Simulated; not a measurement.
# C4H8OSi: results and run times by method

C4H8OSi (SMILES COC=C=C[SiH3]) has 14 atoms, and is taken here as neutral and with spin multiplicity 1. A geometry optimisation at the PBE0-D4/def2-SVP level (128 basis functions) needed 1.8 min, on 2 threads of an Arm Neoverse V1. Every run below took under five minutes.

Neighbour distances at the start include: Si–C 1.84 Å, C–O 1.35 to 1.46 Å, C–C 1.28 to 1.32 Å, Si–H 1.48 to 1.53 Å. Geometry optimisations, computed with an electronic-structure code.
- B3LYP-D4 (STO-3G, 42 functions; no search from other starts): 1.7 min on 1 thread of an Arm Neoverse N1; energy −515.59948 hartree, dipole 1.07 D
- PBE0-D4 (def2-SVP, 128 functions): 1.8 min on 2 threads of an Arm Neoverse V1; energy −521.21416 hartree, dipole 1.95 D

No ratio is drawn from the two times, since the runs differ in hardware and settings.

The PBE0-D4/def2-SVP run was launched with `dft run input.yaml --threads 2 --pin off --max-ram 3072MiB --backend cpu --events-out ev --progress --plain --runs-dir out`.

Times are wall-clock times, each measured once on a host shared with other jobs, which makes it rough. The times of the program are those of a development build of December 2026. Unless noted, its times include a search for a lower state from other starts. Results belong to these settings; their convergence is not shown here.
